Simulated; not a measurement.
C2HFMg2 at 2 levels of theory: results, times and hardware

C2HFMg2 has 6 atoms, and is taken here as neutral and with spin multiplicity 1. A run at the r²SCAN-D4/def2-SVP level (83 basis functions) needed 2.7 s, on 1 thread of an Arm Neoverse V1. Every run below took under ten seconds.

Neighbour distances include: Mg–Mg 3.03 Å, Mg–F 1.85 to 1.94 Å, Mg–C 2.00 to 2.44 Å, C–C 1.21 Å. Single points, computed with an electronic-structure code. Each run used 1 thread of an Arm Neoverse V1.

Method     Basis                    Energy (hartree)  Wall time  Notes
r²SCAN-D4  def2-SVP (83 functions)  −576.35754        2.7 s      no search from other starts
HF         STO-3G (34 functions)    −567.58551        0.20 s

No cost ratio is given, since the runs differ in settings.

The r²SCAN-D4/def2-SVP run was launched with:
    dft run input.yaml --threads 1 --pin off --max-ram 2610MiB --events-out events.jsonl --progress --plain --runs-dir runs

Each time is the wall time of a single run on a host shared with other jobs, which makes it rough. The times of the program are those of a development build of December 2026. Unless noted, its times include a search for a lower state from other starts. The results hold for the settings shown, and need not be converged.
